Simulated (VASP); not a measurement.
# Cu16NO7 at 2 levels of theory: results, times and hardware

The system is a supercell of composition Cu16NO7 with a charge of −1 per cell. A run at the r²SCAN level (24 atoms, 3×3×3 k mesh) needed 21 min in VASP, with 1 MPI rank on an AMD EPYC 9R14 (Zen 4).

Cell: 24 atoms, edges of 7.379 Å, angles of 109.5°, 12.88 Å³ per atom. Single points with forces and stress, run with VASP 6.6.1. Settings: a 3×3×3 k mesh; no spin polarisation.

| Method | Basis | Largest force (eV/Å) | Wall time | Hardware | Notes |
| --- | --- | --- | --- | --- | --- |
| PBE | PAW (Cu, N, O), 520 eV | 0.049 | 4.5 min | 1 MPI rank, Intel Xeon Platinum 8488C (Sapphire Rapids) | also fields on a grid |
| r²SCAN | PAW (Cu, N, O), 580 eV | 0.047 | 21 min | 1 MPI rank, AMD EPYC 9R14 (Zen 4) | also field gradients |

No ratio is drawn from the two times, since the runs differ in hardware and settings. The time of r²SCAN includes a first step with PBE, which took 4.7 min.

Each step of the r²SCAN run was launched with `mpirun -np 1 vasp_std > vasp.out`.

Each time is the wall time of a single run on a host shared with other jobs, which makes it rough. Results belong to these settings; their convergence is not shown here.
